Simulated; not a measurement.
# How long does CCSD(T) take for GaAlH2O2?

GaAlH2O2 has 6 atoms, and is taken here as neutral and with spin multiplicity 1. A run at the CCSD(T)/def2-TZVP level (159 basis functions) took 2.1 min, on 2 threads of an AMD EPYC (Zen 3). Every run below took under five minutes.

Neighbour distances: Ga–Al 2.69 Å, Ga–O 2.08 Å, Al–O 1.73 to 1.83 Å, O–H 0.96 to 0.97 Å. Single points, computed with an electronic-structure code. Each run used 2 threads of an AMD EPYC (Zen 3).
- PBE0 (def2-TZVPD, 195 functions; also forces): 17 s; energy −2318.58192 hartree, HOMO–LUMO gap 3.48 eV, dipole 1.04 D
- CCSD(T) (def2-TZVP, 159 functions; 16 frozen orbitals): 2.1 min; energy −2317.01918 hartree, correlation energy −0.79441 hartree

No cost ratio is given, since the runs differ in settings.

Another geometry was used too. Neighbour distances: Ga–Al 2.68 Å, Ga–O 2.10 Å, Al–O 1.67 to 1.90 Å, O–H 0.95 to 0.96 Å. Single point, run with an electronic-structure code. Settings: def2-SVP (88 functions); no search from other starts. r²SCAN-D4 took 5.1 s on 2 threads of an AMD EPYC (Zen 3). Result: energy −2318.47128 hartree.

The CCSD(T)/def2-TZVP run was launched with `dft run input.yaml --threads 2 --pin off --max-ram 4350MiB --events-out events.jsonl --progress --plain --runs-dir runs`.

Each time is the wall time of a single run on a host shared with other jobs, which makes it rough. The program was a development build of December 2026, and later builds may differ in speed. Unless noted, its times include a search for a lower state from other starts. Results belong to these settings; their convergence is not shown here.
